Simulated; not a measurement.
What PBE and HSE06 cost for HfNBr

The system is a crystal of composition HfNBr. A run at the HSE06 level (6 atoms, 6×6×6 k mesh) finished in 5.4 min, on 4 threads of an Arm Neoverse V2. Every run below took under ten minutes.

Cell: 6 atoms, space group R-3m, edges of 10.000 Å, angles of 20.8°, 18.32 Å³ per atom. Single points with forces and stress, computed with an electronic-structure code. Settings: no spin polarisation.

Method  Basis        k mesh  Gap (eV)  Pressure (GPa)  Largest force (eV/Å)  Wall time  Hardware                                                 Notes
PBE     PAW, 420 eV  6×6×6   1.83      3.4             0.096                 7.3 s      4 threads, Intel Xeon at 2.5 GHz (Skylake/Cascade Lake)
r²SCAN  PAW, 500 eV  8×8×8   2.24      1.2             0.005                 11 s       4 threads, Arm Neoverse V2                               also bands on a path
HSE06   PAW, 420 eV  6×6×6   2.79      1.1             0.056                 5.4 min    4 threads, Arm Neoverse V2                               also bands on a path
PBE0    PAW, 420 eV  6×6×6   3.51      1.2             0.048                 5.5 min    4 threads, Arm Neoverse V2                               also bands on a path

No ratio to PBE is drawn for r²SCAN, HSE06 or PBE0, since the runs differ in hardware and settings. The gap is 0.96 eV wider with HSE06 than with PBE.

Starting cell: 6 atoms, space group R-3m, edges of 9.994 Å, angles of 20.8°, 18.36 Å³ per atom. Relaxations of cell and atoms, run with an electronic-structure code. Settings: an 8×8×8 k mesh; no spin polarisation. Hardware for each run: 4 threads of an Arm Neoverse V2.

Method        Basis        Relaxed volume (Å³/atom)  Gap (eV)  Wall time
PBE-D4        PAW, 420 eV  18.54                     1.92      20 s
r²SCAN+rVV10  PAW, 500 eV  18.32                     2.22      58 s

No cost ratio is given, since the runs differ in settings.

The HSE06 run was launched with:
    dft run input.yaml --threads 4 --pin off --max-ram 5529MiB --backend cpu --events-out ev --progress --plain --runs-dir out

Times are wall-clock times, each measured once on a shared host, where other jobs can slow it. The program was a development build of December 2026, and later builds may differ in speed. Gaps are read on the k mesh, which can miss the band edges. The results hold for the settings shown, and need not be converged.
